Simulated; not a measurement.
NbHg2Sb3: results and run times by method

The system is a crystal of composition NbHg2Sb3. A relaxation of cell and atoms at the r²SCAN+rVV10 level (6 atoms, 6×6×4 k mesh) took 1.9 min, on 2 threads of an AMD EPYC 7R13 (Zen 3). Every run below took under five minutes.

Starting cell: 6 atoms, space group P3m1, edges of 4.484, 4.484 and 9.665 Å, angles of 90°, 90° and 120°, 28.05 Å³ per atom. Relaxation of cell and atoms, computed with an electronic-structure code. Settings: plane waves to 500 eV with PAW; a 6×6×4 k mesh; no spin polarisation. r²SCAN+rVV10 took 1.9 min on 2 threads of an AMD EPYC 7R13 (Zen 3). Result: relaxed volume 28.54 Å³/atom, no gap.

Starting cell: 6 atoms, space group P3m1, edges of 4.451, 4.451 and 10.817 Å, angles of 90°, 90° and 120°, 30.93 Å³ per atom. Relaxation of cell and atoms, run with an electronic-structure code. Settings: plane waves to 420 eV with PAW; a 6×6×2 k mesh; no spin polarisation. PBEsol took 55 s on 2 threads of an AMD EPYC 7R13 (Zen 3). Result: relaxed volume 28.05 Å³/atom, no gap.

The r²SCAN+rVV10 run was launched with:
    dft run input.yaml --threads 2 --pin off --max-ram 20275MiB --backend cpu --events-out ev --progress --plain --runs-dir out

Times are wall-clock times, each measured once on a shared host, where other jobs can slow it. The program was a development build of December 2026, and later builds may differ in speed. The results hold for the settings shown, and need not be converged.
